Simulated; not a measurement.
# The cost of calculations on In4H8O10

In4H8O10 has 22 atoms, and is taken here as neutral and with spin multiplicity 1. A run at the RPA@PBE/def2-SVP level (284 basis functions) took 16 s, on 4 threads of an Intel Xeon 6975P-C (Granite Rapids), building on an earlier run.

Neighbour distances: In–In 3.20 to 3.25 Å, In–O 2.01 to 2.27 Å, O–H 0.98 to 1.03 Å. Single points, computed with an electronic-structure code. Settings: no search from other starts. Each one ran with 4 threads of an Intel Xeon 6975P-C (Granite Rapids).
- PBE-D4 (def2-SVP, 284 functions; core potential; started from an earlier run): 3.8 s; energy −1516.56391 hartree, HOMO–LUMO gap 2.77 eV
- r²SCAN-D4 (def2-SVP, 284 functions; core potential; started from an earlier run; also forces): 8.5 s; energy −1517.24331 hartree, HOMO–LUMO gap 3.34 eV, dipole 2.82 D
- HF (STO-3G, 166 functions): 6.0 s; energy −23475.04538 hartree, HOMO–LUMO gap 13.80 eV
- PBE0-D4 (def2-SVP, 284 functions; core potential; started from an earlier run): 8.0 s; energy −1516.52261 hartree, HOMO–LUMO gap 5.29 eV
- MP2 (def2-SVP, 284 functions; 26 frozen orbitals; core potential; started from an earlier run): 11 s; energy −1512.09171 hartree, correlation energy −2.31156 hartree
- RPA@PBE (def2-SVP, 284 functions; 26 frozen orbitals; core potential; started from an earlier run): 16 s; energy −1513.00326 hartree, correlation energy −3.47422 hartree

No ratio to PBE-D4/def2-SVP is drawn for the higher levels, because of different settings or a start from an earlier run.

The RPA@PBE/def2-SVP run was launched with `dft run in.yaml --threads 4 --pin off --events-out ev --progress --plain --max-ram 6963MiB`.

Times are wall-clock times, each measured once on a host shared with other jobs, which makes it rough. The times of the program are those of a development build of December 2026. Results belong to these settings; their convergence is not shown here.
